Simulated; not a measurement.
# The cost of calculations on C2HFSe

C2HFSe (SMILES FC#C[SeH]) has 5 atoms, and is taken here as neutral and with spin multiplicity 1. A run at the CCSD(T)/def2-TZVPP level (155 basis functions) finished in 42 s, on 2 threads of an Arm Neoverse V1. Every run below took under a minute.

Neighbour distances: C–Se 1.83 Å, C–F 1.27 Å, C–C 1.20 Å, Se–H 1.47 Å. Single points, run with an electronic-structure code. Each one ran with 2 threads of an Arm Neoverse V1.

| Method | Basis | Energy (hartree) | Correlation energy (hartree) | HOMO–LUMO gap (eV) | Dipole (D) | Wall time | Notes |
| --- | --- | --- | --- | --- | --- | --- | --- |
| BLYP-D4 | def2-TZVPP (155 functions) | −2578.18804 | – | 4.22 | – | 1.7 s |  |
| revPBE-D4 | def2-TZVPP (155 functions) | −2577.93190 | – | 4.30 | – | 1.5 s |  |
| B97M-V | def2-TZVPP (155 functions) | −2577.69555 | – | 4.82 | – | 7.0 s |  |
| r²SCAN-D4 | def2-TZVPP (155 functions) | −2578.06991 | – | 4.77 | 0.70 | 3.7 s | also forces |
| HSE06-D4 | def2-TZVPP (155 functions) | −2577.69406 | – | 5.60 | – | 2.5 s |  |
| PBE0-D4 | def2-TZVPP (155 functions) | −2577.69914 | – | 6.38 | – | 2.2 s |  |
| r²SCAN0-D4 | def2-TZVPP (155 functions) | −2578.03603 | – | 6.68 | – | 3.8 s |  |
| PBE-QIDH | def2-TZVPP (155 functions) | −2577.35037 | – | – | – | 4.0 s | 12 frozen orbitals |
| MP2 | def2-QZVPP (290 functions) | −2576.77359 | −1.15895 | – | – | 12 s | 12 frozen orbitals |
| RPA@PBE | def2-TZVPP (155 functions) | −2576.74082 | −1.23282 | – | – | 3.6 s | 12 frozen orbitals |
| CCSD(T) | def2-TZVPP (155 functions) | −2576.41712 | −0.85726 | – | – | 42 s | 12 frozen orbitals |

At the same numerical settings on the same kind of machine, PBE-QIDH/def2-TZVPP took about 2.4 times as long as BLYP-D4/def2-TZVPP, RPA@PBE/def2-TZVPP about 2.1 times and CCSD(T)/def2-TZVPP about 25 times. No ratio to BLYP-D4/def2-TZVPP is drawn for r²SCAN-D4/def2-TZVPP or MP2/def2-QZVPP, since the runs differ in settings.

The CCSD(T)/def2-TZVPP run was launched with `dft run in.yaml --threads 2 --pin off --events-out ev --progress --plain --max-ram 4352MiB`.

Each time is the wall time of a single run on a shared host, where other jobs can slow it. The program was a development build of December 2026, and later builds may differ in speed. Unless noted, its times include a search for a lower state from other starts. The results hold for the settings shown, and need not be converged.
